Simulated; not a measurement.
Sc3 at 8 levels of theory: results, times and hardware

Sc3 has 3 atoms, and is taken here with a charge of −1 and with spin multiplicity 3, which need not be its ground state. A run at the RPA@PBE/def2-TZVPD level (144 basis functions) finished in 24 s, on 4 threads of an Arm Neoverse V1, building on an earlier run.

Neighbour distances: Sc–Sc 2.84 to 2.89 Å. Single points, computed with an electronic-structure code. Settings: def2-TZVPD (144 functions); unrestricted; no search from other starts; started from an earlier run. Each run used 4 threads of an Arm Neoverse V1.

Method      Energy (hartree)  Correlation energy (hartree)  Wall time  Notes
PBE-D4      −2281.32051       –                             30 s
revPBE-D4   −2281.68198       –                             14 s
B97M-V      −2281.37342       –                             72 s
r²SCAN-D4   −2281.85699       –                             33 s
LC-ωPBE     −2281.39207       –                             42 s
PBE0-D4     −2281.37923       –                             12 s
r²SCANh-D4  −2281.83112       –                             42 s
RPA@PBE     −2280.38977       −1.46338                      24 s       15 frozen orbitals

No ratio to PBE-D4 is drawn for the higher levels, because of a start from an earlier run. The highest filled level lies above zero in at least one run, where the extra charge is then held only by the finite basis. ⟨S²⟩ of the unrestricted determinant reaches 4.25, against 2.00 for a pure spin state.

The RPA@PBE run was launched with:
    dft run in.yaml --threads 4 --pin off --events-out ev --progress --plain --max-ram 3916MiB

Each time is the wall time of a single run on a shared host, where other jobs can slow it. The program was a development build of December 2026, and later builds may differ in speed. Results belong to these settings; their convergence is not shown here.
